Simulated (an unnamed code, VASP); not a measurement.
The cost of calculations on Ga3AlP4

The system is a crystal of composition Ga3AlP4. A run at the HSE06 level (8 atoms, 4×2×4 k mesh) finished in 1.8 min in the unnamed code, on 4 threads of an AMD EPYC 7R43 (Zen 3).

Cell: 8 atoms, space group Pmm2, edges of 3.862, 7.720 and 5.455 Å, angles of 90°, 20.33 Å³ per atom. Single points with forces, stress and bands on a path, run with the unnamed code. Settings: no spin polarisation. Each one ran with 4 threads of an AMD EPYC 7R43 (Zen 3).

Method  Basis        k mesh  Gap (eV)  Pressure (GPa)  Largest force (eV/Å)  Wall time
PBE     PAW, 420 eV  6×4×6   1.63      2.2             0.068                 18 s
r²SCAN  PAW, 500 eV  6×4×6   1.91      0.0             0.003                 15 s
HSE06   PAW, 420 eV  4×2×4   2.28      0.6             0.051                 1.8 min
PBE0    PAW, 420 eV  4×2×4   2.94      0.4             0.042                 94 s

No ratio to PBE is drawn for r²SCAN, HSE06 or PBE0, since the runs differ in settings.

The cell is the same as above. Single points with forces and stress, run with VASP 6.6.1. Settings: no spin polarisation.

Method  Basis                      k mesh  Gap (eV)  Pressure (GPa)  Largest force (eV/Å)  Hardware                                 Notes
PBE     PAW (Al, Ga_d, P), 500 eV  6×4×6   1.63      2.1             0.073                 1 MPI rank, Intel Xeon (Emerald Rapids)
r²SCAN  PAW (Al, Ga_d, P), 550 eV  6×4×6   1.91      −0.1            0.025                 1 MPI rank, Intel Xeon
HSE06   PAW (Al, Ga_d, P), 400 eV  4×2×4   2.29      0.2             0.053                 1 MPI rank, Intel Xeon                   also fields on a grid

Starting cell: 8 atoms, space group Pmm2, edges of 3.897, 7.789 and 5.502 Å, angles of 90°, 20.88 Å³ per atom. Relaxation of cell and atoms, computed with the unnamed code. Settings: plane waves to 500 eV with PAW; a 6×4×4 k mesh; no spin polarisation. r²SCAN took 34 s on 4 threads of an AMD EPYC 7R43 (Zen 3). Result: relaxed volume 20.33 Å³/atom, gap 1.91 eV.

The HSE06 (unnamed code) run was launched with:
    dft run input.yaml --threads 4 --pin off --max-ram 6451MiB --backend cpu --events-out ev --progress --plain --runs-dir out

Times are wall-clock times, each measured once on a host shared with other jobs, which makes it rough. The times of the unnamed code are those of a development build of December 2026. Gaps are read on the k mesh, which can miss the band edges. Results belong to these settings; their convergence is not shown here.
